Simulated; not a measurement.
# The cost of calculations on CH7BInN

CH7BInN (SMILES [BH3-][NH2+][CH2][In]) has 11 atoms, and is taken here as neutral and with spin multiplicity 1. A run at the r²SCAN-D4/def2-SVP level (103 basis functions) finished in 1.8 s, on 2 threads of an Arm Neoverse V2. Every run below took under ten seconds.

Neighbour distances include: In–C 2.42 Å, C–N 1.49 Å, B–N 1.61 Å, N–H 1.01 to 1.02 Å. Single points, run with an electronic-structure code. Each one ran with 2 threads of an Arm Neoverse V2.

| Method | Basis | Energy (hartree) | Wall time | Notes |
| --- | --- | --- | --- | --- |
| r²SCAN-D4 | def2-SVP (103 functions) | −311.94642 | 1.8 s | no search from other starts; core potential |
| HF | STO-3G (49 functions) | −5802.43567 | 0.34 s |  |

No cost ratio is given, since the runs differ in settings.

The r²SCAN-D4/def2-SVP run was launched with `dft run input.yaml --threads 2 --pin off --max-ram 4350MiB --events-out events.jsonl --progress --plain --runs-dir runs`.

Times are wall-clock times, each measured once on a shared host, where other jobs can slow it. The program was a development build of December 2026, and later builds may differ in speed. Unless noted, its times include a search for a lower state from other starts. The results hold for the settings shown, and need not be converged.
